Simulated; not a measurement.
# The cost of calculations on CH4OZn

CH4OZn has 7 atoms, and is taken here as neutral and with spin multiplicity 1. A geometry optimisation at the PBE0-D4/def2-TZVP level (134 basis functions) took 34 s, on 2 threads of an AMD EPYC 9R45 (Zen 5).

Neighbour distances at the start: Zn–O 2.12 Å, C–O 1.21 Å, Zn–H 1.58 to 1.62 Å, C–H 1.14 Å. Geometry optimisation, run with an electronic-structure code. Settings: def2-TZVP (134 functions). PBE0-D4 took 34 s on 2 threads of an AMD EPYC 9R45 (Zen 5). Result: energy −1894.71511 hartree, dipole 1.68 D.

Neighbour distances at the start: Zn–O 1.40 Å, C–O 1.77 Å, Zn–H 1.53 Å, C–H 1.06 Å. Geometry optimisation, run with an electronic-structure code. Settings: def2-SVP (79 functions). PBE-D4 took 10 s on 2 threads of an AMD EPYC 9R45 (Zen 5). Result: energy −1894.16163 hartree, dipole 1.91 D.

The PBE0-D4/def2-TZVP run was launched with `dft run in.yaml --threads 2 --pin off --events-out ev --progress --plain --max-ram 4352MiB`.

Each time is the wall time of a single run on a host shared with other jobs, which makes it rough. The program was a development build of December 2026, and later builds may differ in speed. Unless noted, its times include a search for a lower state from other starts. The results hold for the settings shown, and need not be converged.
